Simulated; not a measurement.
# The cost of calculations on LaAu3

The system is a crystal of composition LaAu3. A run at the r²SCAN level (4 atoms, 8×8×8 k mesh) needed 11 s, on 2 threads of an Arm Neoverse V2. Every run below took under a minute.

Cell: 4 atoms, space group Pm-3m, edges of 4.513 Å, angles of 90°, 22.98 Å³ per atom. Single points with forces, stress and populations, computed with an electronic-structure code. Settings: an 8×8×8 k mesh; no spin polarisation. Hardware for each run: 2 threads of an Arm Neoverse V2.
- LDA (plane waves to 420 eV with PAW): 3.6 s; no gap, pressure −7.8 GPa
- PBEsol (plane waves to 420 eV with PAW): 3.6 s; no gap, pressure −5.1 GPa
- r²SCAN (plane waves to 500 eV with PAW; also fields on a grid): 11 s; no gap, pressure −1.3 GPa

No ratio to LDA is drawn for r²SCAN, since the runs differ in settings.

Starting cell: 4 atoms, space group Pm-3m, edges of 4.363 Å, angles of 90°, 20.76 Å³ per atom. Relaxation of cell and atoms, run with an electronic-structure code. Further output: DOS, Bader charges, populations and fields on a grid. Settings: plane waves to 500 eV with PAW; an 8×8×8 k mesh; no spin polarisation; started from an earlier run. r²SCAN took 52 s on 2 threads of an Arm Neoverse V2. Result: relaxed volume 22.61 Å³/atom, no gap.

The r²SCAN (single point) run was launched with `dft run input.yaml --threads 2 --pin off --max-ram 2662MiB --backend cpu --events-out ev --progress --plain --runs-dir out`.

Times are wall-clock times, each measured once on a host shared with other jobs, which makes it rough. The program was a development build of December 2026, and later builds may differ in speed. Results belong to these settings; their convergence is not shown here.
